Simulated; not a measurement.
C4H8Br2 at 11 levels of theory: results, times and hardware

C4H8Br2 (SMILES CC(Br)C(C)Br) has 14 atoms, and is taken here as neutral and with spin multiplicity 1. A run at the CCSD(T)/def2-TZVPP level (332 basis functions) finished in 14 s, on one NVIDIA H100 GPU and 2 threads of an AMD EPYC 7R13 (Zen 3). Every run below took under a minute.

Neighbour distances: C–Br 1.97 Å, C–C 1.51 to 1.52 Å, C–H 1.09 Å. Single points, run with an electronic-structure code. Each run used one NVIDIA H100 GPU and 2 threads of an AMD EPYC 7R13 (Zen 3).

Method      Basis                       Energy (hartree)  Correlation energy (hartree)  HOMO–LUMO gap (eV)  Wall time  Notes
LDA         def2-TZVPP (332 functions)  −5297.02501       –                             4.75                2.8 s
revPBE-D4   def2-TZVPP (332 functions)  −5305.17271       –                             4.86                2.3 s
B97M-V      def2-TZVPP (332 functions)  −5304.70891       –                             5.59                2.9 s
r²SCAN-D4   def2-TZVPP (332 functions)  −5305.50272       –                             5.33                2.9 s      also forces
HSE06-D4    def2-TZVPP (332 functions)  −5304.84772       –                             6.35                3.0 s
PBE0-D4     def2-TZVPP (332 functions)  −5304.84945       –                             7.13                2.8 s
r²SCANh-D4  def2-TZVPP (332 functions)  −5305.49655       –                             6.17                3.9 s
B2PLYP      def2-TZVPP (332 functions)  −5304.70825       –                             –                   3.9 s      22 frozen orbitals
MP2         def2-QZVPP (646 functions)  −5303.07262       −1.93911                      –                   8.0 s      22 frozen orbitals
RPA@PBE     def2-TZVPP (332 functions)  −5302.94488       −1.98691                      –                   4.2 s      22 frozen orbitals
CCSD(T)     def2-TZVPP (332 functions)  −5302.38245       −1.35449                      –                   14 s       22 frozen orbitals

No ratio to LDA/def2-TZVPP is drawn for the higher levels, because of different settings or a GPU on a shared host.

The CCSD(T)/def2-TZVPP run was launched with:
    dft run in.yaml --threads 2 --pin off --events-out ev --progress --plain --max-ram 31744MiB --backend cuda --devices 0, --max-vram 18GiB

Each time is the wall time of a single run on a shared host, where other jobs can slow it. Other jobs may have used the GPU too. The times of the program are those of a development build of December 2026. Unless noted, its times include a search for a lower state from other starts. The results hold for the settings shown, and need not be converged.
